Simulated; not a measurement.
# What PBE and CCSD(T) cost for Si4NH13

Si4NH13 has 18 atoms, and is taken here as neutral and with spin multiplicity 1. A run at the CCSD(T)/def2-TZVPP level (381 basis functions) took 8.5 s, on one NVIDIA H100 GPU and 2 threads of an AMD EPYC 7R13 (Zen 3). Every run below took under ten seconds.

Neighbour distances: Si–Si 2.34 Å, Si–N 1.73 Å, Si–H 1.48 to 1.50 Å, N–H 1.01 Å. No bond of normal length joins Si3NH9 and SiH4, which come within 2.92 Å. Single points, run with an electronic-structure code. Hardware for each run: one NVIDIA H100 GPU and 2 threads of an AMD EPYC 7R13 (Zen 3).

| Method | Basis | Energy (hartree) | Correlation energy (hartree) | HOMO–LUMO gap (eV) | Wall time | Notes |
| --- | --- | --- | --- | --- | --- | --- |
| LDA | def2-TZVPP (381 functions) | −1215.37432 | – | – | 2.1 s |  |
| PBE-D4 | def2-TZVPP (381 functions) | −1219.91144 | – | – | 2.5 s |  |
| B97M-V | def2-TZVPP (381 functions) | −1220.29310 | – | – | 3.1 s |  |
| r²SCAN-D4 | def2-TZVPP (381 functions) | −1220.45274 | – | – | 3.1 s |  |
| B3LYP-D4 | def2-TZVPP (381 functions) | −1220.72272 | – | – | 2.4 s |  |
| PBE0-D4 | def2-TZVPP (381 functions) | −1220.04271 | – | 6.83 | 2.5 s |  |
| ωB97M-V | def2-TZVPP (381 functions) | −1220.44424 | – | – | 3.7 s |  |
| B2PLYP | def2-TZVPP (381 functions) | −1220.05048 | – | – | 3.2 s | 21 frozen orbitals |
| MP2 | def2-QZVPP (727 functions) | −1218.65594 | −0.80049 | – | 5.5 s | 21 frozen orbitals |
| RPA@PBE | def2-TZVPP (381 functions) | −1219.17538 | −1.44021 | – | 3.6 s | 21 frozen orbitals |
| CCSD(T) | def2-TZVPP (381 functions) | −1218.69172 | −0.87543 | – | 8.5 s | 21 frozen orbitals |

No ratio to PBE-D4/def2-TZVPP is drawn for the higher levels, because of different settings or a GPU on a shared host.

The CCSD(T)/def2-TZVPP run was launched with `dft run in.yaml --threads 2 --pin off --events-out ev --progress --plain --max-ram 20480MiB --backend cuda --devices 0, --max-vram 18GiB`.

Times are wall-clock times, each measured once on a host shared with other jobs, which makes it rough. Other jobs may have used the GPU too. The times of the program are those of a development build of December 2026. Unless noted, its times include a search for a lower state from other starts. The results hold for the settings shown, and need not be converged.
